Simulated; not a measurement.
# C2H6ClLiSi: results and run times by method

C2H6ClLiSi has 11 atoms, and is taken here as neutral and with spin multiplicity 1. A run at the r²SCAN-D4/def2-SVP level (103 basis functions) took 2.2 s, on 2 threads of an Arm Neoverse V1. Every run below took under ten seconds.

Neighbour distances include: Si–Cl 2.00 Å, Li–Cl 2.23 Å, Li–Si 2.76 Å, C–C 1.19 Å. No bond of normal length joins C2H2 and LiSiH4Cl, which come within 2.43 Å. Single points, computed with an electronic-structure code. Hardware for each run: 2 threads of an Arm Neoverse V1.

| Method | Basis | Energy (hartree) | Wall time | Notes |
| --- | --- | --- | --- | --- |
| r²SCAN-D4 | def2-SVP (103 functions) | −836.51267 | 2.2 s | no search from other starts |
| HF | STO-3G (39 functions) | −825.73047 | 0.16 s |  |

No ratio is drawn from the two times, since the runs differ in settings.

The r²SCAN-D4/def2-SVP run was launched with `dft run input.yaml --threads 2 --pin off --max-ram 4350MiB --events-out events.jsonl --progress --plain --runs-dir runs`.

Times are wall-clock times, each measured once on a host shared with other jobs, which makes it rough. The program was a development build of December 2026, and later builds may differ in speed. Unless noted, its times include a search for a lower state from other starts. Results belong to these settings; their convergence is not shown here.
